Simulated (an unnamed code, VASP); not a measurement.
# Ga4AsN3: results and run times by method

The system is a crystal of composition Ga4AsN3. A run at the HSE06 level (8 atoms, 4×4×4 k mesh) took 60 s in the unnamed code, on 4 threads of an Intel Xeon Platinum 8488C (Sapphire Rapids).

Cell: 8 atoms, space group P-43m, edges of 4.800 Å, angles of 90°, 13.83 Å³ per atom. Single points with forces and stress, run with the unnamed code. Settings: no spin polarisation.

| Method | Basis | k mesh | Gap (eV) | Pressure (GPa) | Largest force (eV/Å) | Wall time | Hardware | Notes |
| --- | --- | --- | --- | --- | --- | --- | --- | --- |
| PBE | PAW, 420 eV | 6×6×6 | none | 4.9 | 0.087 | 4.6 s | 4 threads, Intel Xeon Platinum 8488C (Sapphire Rapids) | also bands on a path |
| r²SCAN | PAW, 500 eV | 4×4×4 | none | 0.0 | 0.055 | 5.8 s | 2 threads, Arm Neoverse V2 |  |
| HSE06 | PAW, 420 eV | 4×4×4 | none | 0.2 | 0.098 | 60 s | 4 threads, Intel Xeon Platinum 8488C (Sapphire Rapids) | also bands on a path and fields on a grid |

No ratio to PBE is drawn for r²SCAN or HSE06, since the runs differ in hardware or settings.

Starting cell: 8 atoms, space group P-43m, edges of 4.859 Å, angles of 90°, 14.34 Å³ per atom. Relaxation of cell and atoms, computed with VASP 6.6.1. Settings: plane waves to 600 eV with PAW (As, Ga_d, N); a 6×6×6 k mesh; no spin polarisation; r²SCAN. Result: relaxed volume 13.89 Å³/atom, no gap.

The HSE06 run was launched with `dft run input.yaml --threads 4 --pin off --max-ram 6451MiB --backend cpu --events-out ev --progress --plain --runs-dir out`.

Each time is the wall time of a single run on a host shared with other jobs, which makes it rough. The times of the unnamed code are those of a development build of December 2026. Results belong to these settings; their convergence is not shown here.
